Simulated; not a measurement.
# What r²SCAN and CCSD(T) cost for TiH4Se2O2

TiH4Se2O2 has 9 atoms, and is taken here as neutral and with spin multiplicity 3, which need not be its ground state. A run at the CCSD(T)/def2-SVP level (143 basis functions) took 8.1 min, on 2 threads of an Arm Neoverse V2. Every run below took under ten minutes.

Neighbour distances: Ti–Se 2.63 Å, Ti–O 1.77 to 1.78 Å, Se–H 1.47 Å, O–H 0.96 Å. Single points, computed with an electronic-structure code. Settings: unrestricted. Each one ran with 2 threads of an Arm Neoverse V2.
- MP2 (def2-TZVPP, 278 functions; 25 frozen orbitals): 2.2 min; energy −5801.80037 hartree, correlation energy −1.40226 hartree
- CCSD(T) (def2-SVP, 143 functions; 25 frozen orbitals): 8.1 min; energy −5800.65845 hartree, correlation energy −1.16344 hartree

No ratio is drawn from the two times, since the runs differ in settings.

Another geometry was used too. Neighbour distances: Ti–Se 2.44 Å, Ti–O 1.73 to 1.75 Å, Se–H 1.47 Å, O–H 0.96 Å. Single point, computed with an electronic-structure code. Settings: def2-SVPD (194 functions); unrestricted. PBE0 took 62 s on 2 threads of an Arm Neoverse V1. Result: energy −5803.81193 hartree.

Another geometry was used too. Neighbour distances: Ti–Se 2.52 Å, Ti–O 1.70 to 1.71 Å, Se–H 1.46 Å, O–H 0.96 Å. Single point, computed with an electronic-structure code. Settings: def2-SVP (143 functions); unrestricted; no search from other starts. r²SCAN-D4 took 12 s on 2 threads of an Arm Neoverse V1. Result: energy −5804.63111 hartree.

The CCSD(T)/def2-SVP run was launched with `dft run input.yaml --threads 2 --pin off --max-ram 6090MiB --events-out events.jsonl --progress --plain --runs-dir runs`.

Times are wall-clock times, each measured once on a host shared with other jobs, which makes it rough. The program was a development build of December 2026, and later builds may differ in speed. Unless noted, its times include a search for a lower state from other starts. Results belong to these settings; their convergence is not shown here.
